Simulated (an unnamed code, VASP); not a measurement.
# Timings for TiS2: PBE, HSE06 and more

The system is a sheet of composition TiS2. A run at the HSE06 level (3 atoms, 6×6×1 k mesh) needed 17 min in VASP, with 1 MPI rank on an Intel Xeon Platinum 8375C (Ice Lake).

Cell: 3 atoms, edges of 3.337, 3.337 and 18.852 Å, angles of 90°, 90° and 120°. Single points with forces and stress, computed with VASP 6.6.1. Settings: no spin polarisation.
- PBEsol (plane waves to 400 eV with PAW (S, Ti_sv); 12×12×1 mesh; also fields on a grid): 72 s with 1 MPI rank on an AMD EPYC 7R13 (Zen 3); no gap, largest force 0.061 eV/Å
- r²SCAN (plane waves to 440 eV with PAW (S, Ti_sv); 12×12×1 mesh): 5.0 min with 1 MPI rank on an AMD EPYC 7R13 (Zen 3); gap 0.07 eV, largest force 0.168 eV/Å
- HSE06 (plane waves to 400 eV with PAW (S, Ti_sv); 6×6×1 mesh): 17 min with 1 MPI rank on an Intel Xeon Platinum 8375C (Ice Lake); gap 0.48 eV, largest force 0.028 eV/Å
- PBE0 (plane waves to 400 eV with PAW (S, Ti_sv); 6×6×1 mesh): 14 min with 1 MPI rank on an Intel Xeon Platinum 8488C (Sapphire Rapids); gap 1.16 eV, largest force 0.036 eV/Å

No ratio to PBEsol is drawn for r²SCAN, HSE06 or PBE0, since the runs differ in hardware or settings. The times of r²SCAN, HSE06 and PBE0 include a first step with PBE, which took 88 s, 26 s and 25 s. A busy host probably lengthened the run of r²SCAN.

Another structure of this composition, at the start: 3 atoms, edges of 3.400, 3.400 and 16.860 Å, angles of 90°, 90° and 120°. Relaxations of the atoms and part of the cell, computed with the unnamed code. Further output: fields on a grid. Settings: a 12×12×1 k mesh; no spin polarisation. Hardware for each run: 2 threads of an Intel Xeon Platinum 8488C (Sapphire Rapids).
- PBE (plane waves to 420 eV with PAW (an earlier set)): gap 0.06 eV
- r²SCAN+rVV10 (plane waves to 500 eV with PAW (an earlier set)): gap 0.30 eV

Each step of the HSE06 run was launched with `mpirun -np 1 vasp_std > vasp.out`.

Each time is the wall time of a single run on a shared host, where other jobs can slow it. Gaps are read on the k mesh, which can miss the band edges. The results hold for the settings shown, and need not be converged.
